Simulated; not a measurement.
# What r²SCAN and CCSD(T) cost for C4H7ClGe

C4H7ClGe (SMILES CC#[C][GeH]([CH3])[Cl]) has 13 atoms, and is taken here as neutral and with spin multiplicity 1. A run at the CCSD(T)/def2-SVP level (141 basis functions) needed 30 s, on 4 threads of an Arm Neoverse V1.

Neighbour distances include: Ge–Cl 2.19 Å, Ge–C 1.90 to 1.95 Å, C–C 1.22 to 1.46 Å, Ge–H 1.54 Å. Single points, run with an electronic-structure code. Each run used 4 threads of an Arm Neoverse V1.
- MP2 (def2-TZVPP, 312 functions; 18 frozen orbitals): 8.7 s; energy −2691.58973 hartree, correlation energy −1.09251 hartree
- CCSD(T) (def2-SVP, 141 functions; 18 frozen orbitals): 30 s; energy −2690.87531 hartree, correlation energy −0.97441 hartree

No ratio is drawn from the two times, since the runs differ in settings.

Another geometry was used too. Neighbour distances include: Ge–Cl 2.11 Å, Ge–C 1.90 to 1.98 Å, C–C 1.21 to 1.45 Å, Ge–H 1.52 Å. Single point, computed with an electronic-structure code. Settings: def2-SVP (141 functions); no search from other starts. r²SCAN-D4 took 2.3 s on 4 threads of an Arm Neoverse V1. Result: energy −2693.18445 hartree.

The CCSD(T)/def2-SVP run was launched with `dft run input.yaml --threads 4 --pin off --max-ram 7830MiB --events-out events.jsonl --progress --plain --runs-dir runs`.

Each time is the wall time of a single run on a host shared with other jobs, which makes it rough. The times of the program are those of a development build of December 2026. Unless noted, its times include a search for a lower state from other starts. The results hold for the settings shown, and need not be converged.
